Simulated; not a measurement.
# How long does r²SCAN take for Rb2ZnF4?

The system is a crystal of composition Rb2ZnF4. A relaxation of cell and atoms at the r²SCAN+rVV10 level (7 atoms, 8×8×4 k mesh) needed 2.0 min, on 4 threads of an Arm Neoverse V1. Every run below took under five minutes.

Starting cell: 7 atoms, space group C2/m, edges of 5.913, 5.913 and 6.727 Å, angles of 115.4°, 115.4° and 33.1°, 16.38 Å³ per atom. Relaxation of cell and atoms, computed with an electronic-structure code. Settings: plane waves to 500 eV with PAW; an 8×8×4 k mesh; no spin polarisation. r²SCAN+rVV10 took 2.0 min on 4 threads of an Arm Neoverse V1. Result: relaxed volume 15.91 Å³/atom, gap 5.43 eV.

Starting cell: 7 atoms, space group C2/m, edges of 6.647, 6.647 and 5.940 Å, angles of 116.4°, 116.4° and 29.9°, 16.61 Å³ per atom. Relaxation of cell and atoms, run with an electronic-structure code. Further output: fields on a grid. Settings: plane waves to 420 eV with PAW; a 6×6×4 k mesh; no spin polarisation. PBEsol took 94 s on 4 threads of an Arm Neoverse V1. Result: relaxed volume 16.38 Å³/atom, gap 4.56 eV.

The r²SCAN+rVV10 run was launched with `dft run input.yaml --threads 4 --pin off --max-ram 4608MiB --backend cpu --events-out ev --progress --plain --runs-dir out`.

Times are wall-clock times, each measured once on a shared host, where other jobs can slow it. The program was a development build of December 2026, and later builds may differ in speed. Gaps are read on the k mesh, which can miss the band edges. Results belong to these settings; their convergence is not shown here.
